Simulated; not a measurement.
# Timings for Sn32O63: PBE, HSE06 and more

The system is a supercell of composition Sn32O63 with a charge of −1 per cell. A run at the HSE06 level (95 atoms, 1×1×1 k mesh) took 54 s, on one NVIDIA H100 GPU and 4 threads of an AMD EPYC 7R13 (Zen 3), building on an earlier run. Every run below took under a minute.

Cell: 95 atoms, edges of 11.626, 11.626 and 13.654 Å, angles of 54°, 54° and 71.9°, 12.71 Å³ per atom. Single points with forces, computed with an electronic-structure code. Settings: a 1×1×1 k mesh; spin-polarised; total moment held. Hardware for each run: one NVIDIA H100 GPU and 4 threads of an AMD EPYC 7R13 (Zen 3).
- PBE (plane waves to 420 eV with PAW (an earlier set); started from an earlier run): 3.7 s; gap 0.36 eV, largest force 0.017 eV/Å, net moment 1.00 μB
- r²SCAN (plane waves to 500 eV with PAW (an earlier set)): 6.0 s; gap 0.46 eV, largest force 0.114 eV/Å, net moment 1.00 μB
- HSE06 (plane waves to 420 eV with PAW (an earlier set); started from an earlier run; also populations, field gradients and analysis of states): 54 s; gap 0.67 eV, largest force 0.228 eV/Å, net moment 1.00 μB

No ratio to PBE is drawn for r²SCAN or HSE06, since the runs differ in settings. The gap is 0.31 eV wider with HSE06 than with PBE. At one k point in this cell, the results of HSE06 may be off.

Times are wall-clock times, each measured once on a shared host, where other jobs can slow it. Other jobs may have used the GPU too. The program was a development build of December 2026, and later builds may differ in speed. With spin, its times can include a search for a lower state. Gaps lie between the cell's highest filled and lowest empty level on the k mesh. Results belong to these settings; their convergence is not shown here.
